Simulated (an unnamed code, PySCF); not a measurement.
# What BLYP and CCSD(T) cost for NbH2O3Cl

NbH2O3Cl (SMILES [O]=[Nb]([OH])([OH])[Cl]) has 7 atoms, and is taken here as neutral and with spin multiplicity 1. A run at the CCSD(T)/def2-TZVPP level (219 basis functions) finished in 2.2 min in the unnamed code, on 4 threads of an AMD EPYC 7B13 (Zen 3).

Neighbour distances: Nb–Cl 2.31 Å, Nb–O 1.69 to 1.89 Å, O–H 0.96 Å. Single points, computed with the unnamed code. Settings: core potential. Each run used 4 threads of an AMD EPYC 7B13 (Zen 3).

| Method | Basis | Energy (hartree) | Correlation energy (hartree) | HOMO–LUMO gap (eV) | Dipole (D) | Wall time | Notes |
| --- | --- | --- | --- | --- | --- | --- | --- |
| BLYP-D4 | def2-TZVPP (219 functions) | −744.41018 | – | 5.19 | – | 2.0 s |  |
| revPBE-D4 | def2-TZVPP (219 functions) | −744.35543 | – | 5.27 | – | 1.7 s |  |
| B97M-V | def2-TZVPP (219 functions) | −744.25964 | – | 5.85 | – | 6.0 s |  |
| r²SCAN-D4 | def2-TZVPP (219 functions) | −744.34225 | – | 5.72 | 2.42 | 4.0 s | also forces |
| HSE06-D4 | def2-TZVPP (219 functions) | −744.01638 | – | 6.72 | – | 2.8 s |  |
| LC-ωPBE | def2-TZVPP (219 functions) | −744.18096 | – | 12.58 | – | 2.3 s |  |
| PBE0-D4 | def2-TZVPP (219 functions) | −744.03473 | – | 7.51 | – | 2.6 s |  |
| PBE-QIDH | def2-TZVPP (219 functions) | −743.85954 | – | – | – | 4.7 s | 8 frozen orbitals |
| MP2 | def2-QZVPP (382 functions) | −743.51356 | −1.51323 | – | – | 11 s | 8 frozen orbitals |
| RPA@PBE | def2-TZVPP (219 functions) | −743.92493 | −2.04063 | – | – | 4.2 s | 8 frozen orbitals |
| CCSD(T) | def2-TZVPP (219 functions) | −743.40514 | −1.43248 | – | – | 2.2 min | 8 frozen orbitals |

At the same numerical settings on the same kind of machine, PBE-QIDH/def2-TZVPP took about 2.4 times as long as BLYP-D4/def2-TZVPP, RPA@PBE/def2-TZVPP about 2.1 times and CCSD(T)/def2-TZVPP about 67 times. No ratio to BLYP-D4/def2-TZVPP is drawn for r²SCAN-D4/def2-TZVPP or MP2/def2-QZVPP, since the runs differ in settings.

Neighbour distances: Nb–Cl 2.31 Å, Nb–O 1.69 to 1.89 Å, O–H 0.96 Å. Single points with forces, run with PySCF 2.14.0. Settings: 3-21G (80 functions). Each run used 1 thread of an Intel Xeon at 2.7 GHz.

| Method | Energy (hartree) | HOMO–LUMO gap (eV) | Dipole (D) |
| --- | --- | --- | --- |
| BP86 | −4422.15620 | 4.83 | 3.84 |
| HF | −4417.65541 | 13.65 | 3.82 |
| CAM-B3LYP | −4421.78339 | 9.32 | 3.94 |

The CCSD(T)/def2-TZVPP run was launched with `dft run in.yaml --threads 4 --pin off --events-out ev --progress --plain --max-ram 10444MiB`.

Times are wall-clock times, each measured once on a host shared with other jobs, which makes it rough. The times of the unnamed code are those of a development build of December 2026. Unless noted, its times include a search for a lower state from other starts. The results hold for the settings shown, and need not be converged.
